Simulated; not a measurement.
# The cost of calculations on C3H3FO3

C3H3FO3 (SMILES O=C1OCC(F)O1) has 10 atoms, and is taken here as neutral and with spin multiplicity 1. A run at the CCSD(T)/def2-TZVPP level (259 basis functions) finished in 5.6 min, on 4 threads of an Arm Neoverse V1.

Neighbour distances: C–F 1.37 Å, C–O 1.18 to 1.42 Å, C–C 1.52 Å, C–H 1.09 Å. Single points, run with an electronic-structure code. Hardware for each run: 4 threads of an Arm Neoverse V1.

| Method | Basis | Energy (hartree) | Correlation energy (hartree) | HOMO–LUMO gap (eV) | Dipole (D) | Wall time | Notes |
| --- | --- | --- | --- | --- | --- | --- | --- |
| BLYP-D4 | def2-TZVPP (259 functions) | −441.77312 | – | 6.74 | – | 2.3 s |  |
| revPBE-D4 | def2-TZVPP (259 functions) | −441.72890 | – | 6.80 | – | 2.2 s |  |
| B97M-V | def2-TZVPP (259 functions) | −441.73789 | – | 7.74 | – | 11 s |  |
| r²SCAN-D4 | def2-TZVPP (259 functions) | −441.62934 | – | 7.46 | 4.69 | 5.5 s | also forces |
| CAM-B3LYP-D4 | def2-TZVPP (259 functions) | −441.69494 | – | 12.18 | – | 3.6 s |  |
| HSE06-D4 | def2-TZVPP (259 functions) | −441.36028 | – | 8.88 | – | 3.4 s |  |
| PBE0-D4 | def2-TZVPP (259 functions) | −441.38041 | – | 9.68 | – | 3.1 s |  |
| PBE-QIDH | def2-TZVPP (259 functions) | −441.30888 | – | – | – | 6.5 s | 7 frozen orbitals |
| MP2 | def2-QZVPP (489 functions) | −441.11655 | −1.51556 | – | – | 27 s | 7 frozen orbitals |
| RPA@PBE | def2-TZVPP (259 functions) | −441.63597 | −2.14296 | – | – | 6.5 s | 7 frozen orbitals |
| CCSD(T) | def2-TZVPP (259 functions) | −441.05618 | −1.47438 | – | – | 5.6 min | 7 frozen orbitals |

With matching settings and hardware, PBE-QIDH/def2-TZVPP took about 2.9 times as long as BLYP-D4/def2-TZVPP, RPA@PBE/def2-TZVPP about 2.9 times and CCSD(T)/def2-TZVPP about 150 times. No ratio to BLYP-D4/def2-TZVPP is drawn for r²SCAN-D4/def2-TZVPP or MP2/def2-QZVPP, since the runs differ in settings.

The CCSD(T)/def2-TZVPP run was launched with `dft run in.yaml --threads 4 --pin off --events-out ev --progress --plain --max-ram 10444MiB`.

Times are wall-clock times, each measured once on a host shared with other jobs, which makes it rough. The times of the program are those of a development build of December 2026. Unless noted, its times include a search for a lower state from other starts. The results hold for the settings shown, and need not be converged.
